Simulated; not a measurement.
# C2H10OSi2: results and run times by method

C2H10OSi2 (SMILES C[SiH2]O[SiH2]C) has 15 atoms, and is taken here as neutral and with spin multiplicity 3, which need not be its ground state. A run at the B3LYP/6-31G* level (103 basis functions) took 72 s, on 1 thread of an Arm Neoverse V1.

Neighbour distances: Si–O 1.64 Å, Si–C 1.86 Å, Si–H 1.49 Å, C–H 1.09 Å. Single points, run with an electronic-structure code. Settings: unrestricted. Hardware for each run: 1 thread of an Arm Neoverse V1.

| Method | Basis | Energy (hartree) | Wall time |
| --- | --- | --- | --- |
| HF | 3-21G (73 functions) | −730.17722 | 8.4 s |
| B3LYP | 6-31G* (103 functions) | −736.27542 | 72 s |

No ratio is drawn from the two times, since the runs differ in settings.

The B3LYP/6-31G* run was launched with `dft run in.yaml --threads 1 --pin off --max-ram 3480MiB --events-out events.jsonl --progress --plain --runs-dir runs`.

Each time is the wall time of a single run on a host shared with other jobs, which makes it rough. The program was a development build of December 2026, and later builds may differ in speed. Unless noted, its times include a search for a lower state from other starts. Results belong to these settings; their convergence is not shown here.
